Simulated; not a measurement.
# What PBE and PBE0 cost for AlNH6ClF

AlNH6ClF has 10 atoms, and is taken here as neutral and with spin multiplicity 1. A run at the PBE0-D4/def2-SVP level needed 27 s, on 4 threads of an Intel Xeon Platinum 8488C (Sapphire Rapids). Every run below took under a minute.

Neighbour distances at the start: Al–Cl 2.21 Å, Al–H 1.59 Å, F–H 0.93 Å, N–H 1.02 to 1.03 Å. No bond of normal length joins AlH2Cl, HF and NH3, which come within 2.30 Å. Geometry optimisation, run with an electronic-structure code. Settings: 6-31G* (80 functions). PBE-D4 took 31 s on 2 threads of an Arm Neoverse V1. Result: energy −860.41331 hartree, dipole 8.80 D.

Another geometry was used too. Neighbour distances: Al–Cl 2.60 Å, Al–F 2.11 Å, Al–H 1.57 Å, N–H 1.02 Å. No bond of normal length joins AlH2ClF, H, H and NH2, which come within 1.21 Å. The geometry need not be a minimum. Single point with forces, run with an electronic-structure code. Settings: def2-SVP; no search from other starts. PBE0-D4 took 27 s on 4 threads of an Intel Xeon Platinum 8488C (Sapphire Rapids). Result: energy −860.19199 hartree.

The PBE0-D4/def2-SVP run was launched with `dft run in.yaml --threads 4 --pin off --events-out ev --progress --plain --max-ram 9574MiB`.

Times are wall-clock times, each measured once on a host shared with other jobs, which makes it rough. The times of the program are those of a development build of December 2026. Unless noted, its times include a search for a lower state from other starts. The results hold for the settings shown, and need not be converged.
